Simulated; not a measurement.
# The cost of calculations on Ga108P107O

The system is a supercell of composition Ga108P107O with a charge of −1 per cell. A run at the HSE06 level (216 atoms, 1×1×1 shifted k mesh) finished in 9.8 min, on one NVIDIA GB200 GPU and 8 threads of an Arm Neoverse V2. Every run below took under ten minutes.

Cell: 216 atoms, edges of 16.315 Å, angles of 90°, 20.11 Å³ per atom. Single point with forces, populations and analysis of states, run with an electronic-structure code. Settings: plane waves to 420 eV with PAW; a 1×1×1 shifted k mesh; no spin polarisation; symmetry off. HSE06 took 9.8 min on one NVIDIA GB200 GPU and 8 threads of an Arm Neoverse V2. Result: gap 0.90 eV, largest force 0.112 eV/Å.

Starting cell: 216 atoms, edges of 16.315 Å, angles of 90°, 20.11 Å³ per atom. Its atoms' positions may differ from those above. Relaxation of the atoms, run with an electronic-structure code. Further output: populations. Settings: plane waves to 420 eV with PAW; a 1×1×1 shifted k mesh; no spin polarisation; symmetry off. PBEsol took 16 s on one NVIDIA GB200 GPU and 8 threads of an Arm Neoverse V2. Result: gap 0.65 eV.

The HSE06 run was launched with `dft run in.yaml --threads 8 --pin off --max-ram 118750MiB --runs-dir r --events-out ev --progress --plain --backend cuda --devices 0, --max-vram 170GiB`.

Each time is the wall time of a single run on a host shared with other jobs, which makes it rough. Other jobs may have used the GPU too. The program was a development build of December 2026, and later builds may differ in speed. Gaps lie between the cell's highest filled and lowest empty level on the k mesh. Results belong to these settings; their convergence is not shown here.
